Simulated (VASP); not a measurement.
Au3CuSe3 at 2 levels of theory: results, times and hardware

The system is a crystal of composition Au3CuSe3. A run at the r²SCAN level (7 atoms, 6×6×6 k mesh) finished in 12 min in VASP, with 1 MPI rank on an AMD EPYC (Zen 5).

Cell: 7 atoms, space group Pm-3m, edges of 5.303 Å, angles of 90°, 21.31 Å³ per atom. Single points, run with VASP 6.6.1. Settings: a 6×6×6 k mesh; no spin polarisation.

Method  Basis                     Gap (eV)  Pressure (GPa)  Wall time  Hardware                      Notes
PBE     PAW (Au, Cu, Se), 600 eV  none      0.0             1.9 min    1 MPI rank, Intel Xeon        also fields on a grid
r²SCAN  PAW (Au, Cu, Se), 660 eV  none      −2.2            12 min     1 MPI rank, AMD EPYC (Zen 5)

No ratio is drawn from the two times, since the runs differ in hardware and settings. The time of r²SCAN includes a first step with PBE, which took 2.7 min.

Each step of the r²SCAN run was launched with:
    mpirun -np 1 vasp_std > vasp.out

Times are wall-clock times, each measured once on a shared host, where other jobs can slow it. The results hold for the settings shown, and need not be converged.
